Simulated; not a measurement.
# What HF and r²SCAN cost for BN2H2ClF

BN2H2ClF (SMILES [N]=[NH+][BH-](F)Cl) has 7 atoms, and is taken here as neutral and with spin multiplicity 2. A run at the r²SCAN-D4/def2-SVP level (84 basis functions) finished in 2.2 s, on 2 threads of an Arm Neoverse V2.

Neighbour distances include: B–Cl 1.83 Å, B–F 1.34 Å, N–N 1.17 Å, B–N 1.68 Å. Single points, computed with an electronic-structure code. Settings: unrestricted. Each run used 2 threads of an Arm Neoverse V2.
- r²SCAN-D4 (def2-SVP, 84 functions; no search from other starts): 2.2 s; energy −695.14768 hartree
- HF (STO-3G, 31 functions): 0.14 s; energy −685.65903 hartree

No ratio is drawn from the two times, since the runs differ in settings. ⟨S²⟩ of the unrestricted determinant reaches 0.95, against 0.75 for a pure spin state.

The r²SCAN-D4/def2-SVP run was launched with `dft run input.yaml --threads 2 --pin off --max-ram 4350MiB --events-out events.jsonl --progress --plain --runs-dir runs`.

Each time is the wall time of a single run on a shared host, where other jobs can slow it. The times of the program are those of a development build of December 2026. Unless noted, its times include a search for a lower state from other starts. The results hold for the settings shown, and need not be converged.
